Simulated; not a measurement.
# Timings for Li7BiO6: PBE and r²SCAN

The system is a crystal of composition Li7BiO6. A run at the r²SCAN level (14 atoms, 5×5×5 k mesh) took 29 s, on 1 thread of an Intel Xeon 6975P-C (Granite Rapids).

Cell: 14 atoms, space group R3, edges of 5.970 Å, angles of 56°, 9.75 Å³ per atom. Single points with forces, stress, populations and field gradients, computed with an electronic-structure code. Settings: a 5×5×5 k mesh. Each run used 1 thread of an Intel Xeon 6975P-C (Granite Rapids).
- PBE+SOC (plane waves to 420 eV with fully relativistic PAW; noncollinear spin; also fields on a grid): 1.9 min; gap 2.23 eV, pressure 3.5 GPa, largest force 0.025 eV/Å
- r²SCAN (plane waves to 500 eV with PAW; no spin polarisation): 29 s; gap 2.62 eV, pressure −0.4 GPa, largest force 0.308 eV/Å

No cost ratio is given, since the runs differ in settings.

The r²SCAN run was launched with `dft run input.yaml --threads 1 --pin off --max-ram 2560MiB --backend cpu --events-out ev --progress --plain --runs-dir out`.

Each time is the wall time of a single run on a shared host, where other jobs can slow it. The times of the program are those of a development build of December 2026. With spin, its times can include a search for a lower state. Gaps are read on the k mesh, which can miss the band edges. The results hold for the settings shown, and need not be converged.
